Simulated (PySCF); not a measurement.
# C6H11NS: results and run times by method

C6H11NS (SMILES CNC(C)=CC(C)=S) has 19 atoms, and is taken here as neutral and with spin multiplicity 1. An NMR calculation at the PBE0/pcSseg-1 level (198 basis functions) took 31 s in PySCF, on 1 thread of an Arm Neoverse V1. Every run below took under a minute.

Neighbour distances include: C–S 1.66 Å, C–N 1.36 to 1.44 Å, C–C 1.37 to 1.50 Å, N–H 1.01 Å. NMR calculation, computed with PySCF 2.14.0 (with in-house routines). Settings: pcSseg-1 (198 functions); density fitting. PBE0 took 31 s on 1 thread of an Arm Neoverse V1. Result: mean C shielding 87.7 ppm, mean H shielding 28.49 ppm, HOMO–LUMO gap 3.87 eV.

Neighbour distances include: C–S 1.66 Å, C–N 1.36 to 1.44 Å, C–C 1.37 to 1.50 Å, N–H 1.01 Å. NMR calculation, run with PySCF 2.14.0 (with in-house routines). Settings: pcSseg-1 (198 functions); density fitting. revPBE took 38 s on 1 thread of an AMD EPYC 9R14 (Zen 4). Result: mean C shielding 86.4 ppm, mean H shielding 28.61 ppm, HOMO–LUMO gap 1.98 eV.

Each time is the wall time of a single run on a host shared with other jobs, which makes it rough. Results belong to these settings; their convergence is not shown here.
